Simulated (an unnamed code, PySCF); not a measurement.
C4H3Br: results by method

C4H3Br (SMILES C#CC(=C)Br) has 8 atoms, and is taken here as neutral and with spin multiplicity 3, which need not be its ground state. A run at the PBE0/6-31G* level (94 basis functions) needed 44 s in PySCF, on 1 thread of an Arm Neoverse V1.

Neighbour distances: C–Br 1.93 Å, C–C 1.20 to 1.41 Å, C–H 1.05 to 1.08 Å. Single point, computed with PySCF 2.14.0. Settings: 6-31G* (94 functions); unrestricted; density fitting with def2-universal-jkfit. PBE0 took 44 s on 1 thread of an Arm Neoverse V1. Result: energy −2727.35915 hartree, dipole 1.31 D.

Neighbour distances: C–Br 1.93 Å, C–C 1.20 to 1.41 Å, C–H 1.05 to 1.08 Å. Single point, computed with the unnamed code. Settings: def2-SVP (103 functions); unrestricted; no search from other starts; r²SCAN-D4. Result: energy −2727.63882 hartree.

The PBE0/6-31G* run was launched with:
    OMP_NUM_THREADS=1 python input.py

Each time is the wall time of a single run on a shared host, where other jobs can slow it. The unnamed code was a development build of December 2026. Results belong to these settings; their convergence is not shown here.
